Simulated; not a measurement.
# How long does r²SCAN take for C3H4Mg?

C3H4Mg has 8 atoms, and is taken here as neutral and with spin multiplicity 1. A run at the r²SCAN-D4/def2-SVP level (80 basis functions) finished in 2.3 s, on 2 threads of an Intel Xeon at 2.5 GHz (Skylake/Cascade Lake).

Neighbour distances: Mg–C 2.01 Å, C–C 1.20 Å, C–H 1.05 to 1.12 Å. No bond of normal length joins C2H2 and CH2Mg, which come within 2.57 Å. Single points, run with an electronic-structure code. Each run used 2 threads of an Intel Xeon at 2.5 GHz (Skylake/Cascade Lake).
- r²SCAN-D4 (def2-SVP, 80 functions; no search from other starts): 2.3 s; energy −316.32661 hartree, HOMO–LUMO gap 1.40 eV
- HF (STO-3G, 28 functions): 0.37 s; energy −311.32402 hartree

No cost ratio is given, since the runs differ in settings.

The r²SCAN-D4/def2-SVP run was launched with `dft run input.yaml --threads 2 --pin off --max-ram 4350MiB --events-out events.jsonl --progress --plain --runs-dir runs`.

Each time is the wall time of a single run on a host shared with other jobs, which makes it rough. The times of the program are those of a development build of December 2026. Unless noted, its times include a search for a lower state from other starts. Results belong to these settings; their convergence is not shown here.
